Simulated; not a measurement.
# What HF and r²SCAN cost for CHGaOZn

CHGaOZn has 5 atoms, and is taken here as neutral and with spin multiplicity 1. A run at the r²SCAN-D4/def2-SVP level (96 basis functions) took 1.4 s, on 2 threads of an AMD EPYC 7R43 (Zen 3). Every run below took under ten seconds.

Neighbour distances include: Zn–Ga 2.99 Å, Ga–O 2.08 Å, Zn–O 2.28 Å, Ga–C 2.14 Å. Single points, computed with an electronic-structure code. Each one ran with 2 threads of an AMD EPYC 7R43 (Zen 3).

| Method | Basis | Energy (hartree) | Wall time | Notes |
| --- | --- | --- | --- | --- |
| r²SCAN-D4 | def2-SVP (96 functions) | −3817.43565 | 1.4 s | no search from other starts |
| HF | STO-3G (47 functions) | −3769.80210 | 1.9 s |  |

No cost ratio is given, since the runs differ in settings.

The r²SCAN-D4/def2-SVP run was launched with `dft run input.yaml --threads 2 --pin off --max-ram 4350MiB --events-out events.jsonl --progress --plain --runs-dir runs`.

Each time is the wall time of a single run on a host shared with other jobs, which makes it rough. The times of the program are those of a development build of December 2026. Unless noted, its times include a search for a lower state from other starts. The results hold for the settings shown, and need not be converged.
